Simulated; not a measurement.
# C12H24 at 11 levels of theory: results, times and hardware

C12H24 (SMILES C=CCCCCCCCCCC) has 36 atoms, and is taken here as neutral and with spin multiplicity 1. A run at the CCSD(T)/def2-TZVPP level (708 basis functions) finished in 4.2 min, on one NVIDIA H100 GPU and 11 threads of an AMD EPYC 7R13 (Zen 3).

Neighbour distances: C–C 1.33 to 1.53 Å, C–H 1.08 to 1.10 Å. Single points, run with an electronic-structure code. Each one ran with one NVIDIA H100 GPU and 11 threads of an AMD EPYC 7R13 (Zen 3).

| Method | Basis | Energy (hartree) | Correlation energy (hartree) | HOMO–LUMO gap (eV) | Dipole (D) | Wall time | Notes |
| --- | --- | --- | --- | --- | --- | --- | --- |
| BLYP-D4 | def2-TZVPP (708 functions) | −471.65921 | – | 5.39 | – | 2.7 s |  |
| revPBE-D4 | def2-TZVPP (708 functions) | −471.82809 | – | 5.46 | – | 3.1 s |  |
| B97M-V | def2-TZVPP (708 functions) | −471.91289 | – | 5.89 | – | 3.9 s |  |
| r²SCAN-D4 | def2-TZVPP (708 functions) | −471.59621 | – | 5.84 | 0.46 | 3.5 s | also forces |
| BHLYP-D4 | def2-TZVPP (708 functions) | −471.61632 | – | 9.61 | – | 3.0 s |  |
| HSE06-D4 | def2-TZVPP (708 functions) | −471.29546 | – | 6.78 | – | 3.0 s |  |
| PBE0-D4 | def2-TZVPP (708 functions) | −471.32796 | – | 7.56 | – | 3.6 s |  |
| PBE-QIDH | def2-TZVPP (708 functions) | −471.24306 | – | – | – | 5.5 s | 12 frozen orbitals |
| MP2 | def2-QZVPP (1404 functions) | −470.77912 | −2.21394 | – | – | 9.5 s | 12 frozen orbitals |
| RPA@PBE | def2-TZVPP (708 functions) | −471.93076 | −3.49869 | – | – | 7.5 s | 12 frozen orbitals |
| CCSD(T) | def2-TZVPP (708 functions) | −470.84370 | −2.30017 | – | – | 4.2 min | 12 frozen orbitals |

No ratio to BLYP-D4/def2-TZVPP is drawn for the higher levels, because of different settings or a GPU on a shared host.

The CCSD(T)/def2-TZVPP run was launched with `dft run in.yaml --threads 11 --pin off --events-out ev --progress --plain --max-ram 174080MiB --backend cuda --devices 0, --max-vram 75GiB`.

Each time is the wall time of a single run on a host shared with other jobs, which makes it rough. The times of the program are those of a development build of December 2026. Unless noted, its times include a search for a lower state from other starts. The results hold for the settings shown, and need not be converged.
